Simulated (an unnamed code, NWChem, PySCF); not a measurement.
# The cost of calculations on Si2H3ClF

Si2H3ClF (SMILES F[SiH][SiH2]Cl) has 7 atoms, and is taken here as neutral and with spin multiplicity 2. A run at the MP2/pc-2 level (174 basis functions) finished in 70 s in PySCF, on 1 thread of an Intel Xeon Platinum 8488C (Sapphire Rapids).

Neighbour distances: Si–Cl 2.06 Å, Si–Si 2.34 Å, Si–F 1.61 Å, Si–H 1.48 to 1.49 Å. Single points, computed with PySCF 2.14.0. Settings: unrestricted.

| Method | Basis | Energy (hartree) | Correlation energy (hartree) | Dipole (D) | Wall time | Hardware | Notes |
| --- | --- | --- | --- | --- | --- | --- | --- |
| BP86 | ma-def2-TZVP (176 functions) | −1141.06373 | – | 0.28 | 74 s | 1 thread, Arm Neoverse V1 |  |
| MP2 | pc-2 (174 functions) | −1139.32576 | −0.62796 | – | 70 s | 1 thread, Intel Xeon Platinum 8488C (Sapphire Rapids) | 16 frozen orbitals |

No ratio is drawn from the two times, since the runs differ in hardware and settings.

The geometry is the same as above. Single points with forces, computed with NWChem 7.3.0. Settings: def2-SVP (83 functions); unrestricted. Each one ran with 1 thread of an Intel Xeon 6975P-C (Granite Rapids).

| Method | Energy (hartree) | Dipole (D) |
| --- | --- | --- |
| HF | −1138.19967 | 0.31 |
| PBE0 | −1139.97656 | 0.25 |

Another geometry was used too. Neighbour distances: Si–Cl 2.04 Å, Si–Si 2.28 Å, Si–F 1.63 Å, Si–H 1.46 to 1.47 Å. Single point, run with the unnamed code. Settings: def2-SVP (83 functions); unrestricted; no search from other starts. r²SCAN-D4 result: energy −1140.34058 hartree.

The MP2/pc-2 run was launched with `OMP_NUM_THREADS=1 python run.py`.

Times are wall-clock times, each measured once on a host shared with other jobs, which makes it rough. The unnamed code was a development build of December 2026. The results hold for the settings shown, and need not be converged.
